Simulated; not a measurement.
# Sr5S4 at 3 levels of theory: results, times and hardware

Sr5S4 has 9 atoms, and is taken here as neutral and with spin multiplicity 3, which need not be its ground state. A run at the PBE-QIDH/def2-TZVP level (313 basis functions) finished in 2.1 min, on 4 threads of an Intel Xeon at 2.5 GHz, building on an earlier run.

Neighbour distances: Sr–Sr 4.02 to 4.70 Å, Sr–S 2.71 to 2.97 Å. Single points, computed with an electronic-structure code. Settings: def2-TZVP (313 functions); unrestricted; no search from other starts; core potential. Each run used 4 threads of an Intel Xeon at 2.5 GHz.

| Method | Energy (hartree) | Wall time | Notes |
| --- | --- | --- | --- |
| PBE-D4 | −1746.22401 | 46 s | started from an earlier run |
| PBE0-D4 | −1746.31957 | 5.2 min |  |
| PBE-QIDH | −1745.68932 | 2.1 min | 20 frozen orbitals; started from an earlier run |

No ratio to PBE-D4 is drawn for PBE0-D4 or PBE-QIDH, because of different settings or a start from an earlier run.

The PBE-QIDH run was launched with `dft run in.yaml --threads 4 --pin off --events-out ev --progress --plain --max-ram 6963MiB`.

Each time is the wall time of a single run on a host shared with other jobs, which makes it rough. The times of the program are those of a development build of December 2026. Results belong to these settings; their convergence is not shown here.
